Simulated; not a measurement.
# Timings for NiB31As32: PBEsol and HSE06

The system is a supercell of composition NiB31As32 with a charge of +1 per cell. A run at the HSE06 level (64 atoms, 1×1×1 shifted k mesh) needed 18 s, on one NVIDIA GB200 GPU and 8 threads of an Arm Neoverse V2. Every run below took under a minute.

Cell: 64 atoms, edges of 9.536 Å, angles of 90°, 13.55 Å³ per atom. Single point with forces, populations and analysis of states, computed with an electronic-structure code. Settings: plane waves to 420 eV with PAW; a 1×1×1 shifted k mesh; no spin polarisation; symmetry off. HSE06 took 18 s on one NVIDIA GB200 GPU and 8 threads of an Arm Neoverse V2. Result: largest force 0.297 eV/Å.

At one k point in this cell, the results of HSE06 may be off.

Starting cell: 64 atoms, edges of 9.536 Å, angles of 90°, 13.55 Å³ per atom. Its atoms' positions may differ from those above. Relaxation of the atoms, computed with an electronic-structure code. Further output: populations. Settings: plane waves to 420 eV with PAW; a 1×1×1 shifted k mesh; no spin polarisation; symmetry off. PBEsol took 4.4 s on one NVIDIA GB200 GPU and 8 threads of an Arm Neoverse V2. Result: gap 0.66 eV.

The HSE06 run was launched with `dft run in.yaml --threads 8 --pin off --max-ram 118750MiB --runs-dir r --events-out ev --progress --plain --backend cuda --devices 0, --max-vram 170GiB`.

Times are wall-clock times, each measured once on a shared host, where other jobs can slow it. Other jobs may have used the GPU too. The program was a development build of December 2026, and later builds may differ in speed. Gaps lie between the cell's highest filled and lowest empty level on the k mesh. The results hold for the settings shown, and need not be converged.
